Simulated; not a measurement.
# How long does r²SCAN take for TiNb2Te4?

The system is a crystal of composition TiNb2Te4. A run at the r²SCAN level (7 atoms, 12×12×2 k mesh) finished in 2.7 min, on 1 thread of an Intel Xeon at 2.5 GHz (Skylake/Cascade Lake). Every run below took under five minutes.

Cell: 7 atoms, space group P3m1, edges of 3.634, 3.634 and 16.273 Å, angles of 90°, 90° and 120°, 26.58 Å³ per atom. Single points with forces and stress, computed with an electronic-structure code. Settings: no spin polarisation. Each one ran with 1 thread of an Intel Xeon at 2.5 GHz (Skylake/Cascade Lake).
- PBE (plane waves to 420 eV with PAW; 6×6×2 mesh): 29 s; no gap, pressure 0.0 GPa, largest force 0.017 eV/Å
- r²SCAN (plane waves to 500 eV with PAW; 12×12×2 mesh): 2.7 min; no gap, pressure −0.4 GPa, largest force 0.195 eV/Å

No cost ratio is given, since the runs differ in settings.

The r²SCAN run was launched with `dft run input.yaml --threads 1 --pin off --max-ram 2560MiB --backend cpu --events-out ev --progress --plain --runs-dir out`.

Each time is the wall time of a single run on a host shared with other jobs, which makes it rough. The times of the program are those of a development build of December 2026. The results hold for the settings shown, and need not be converged.
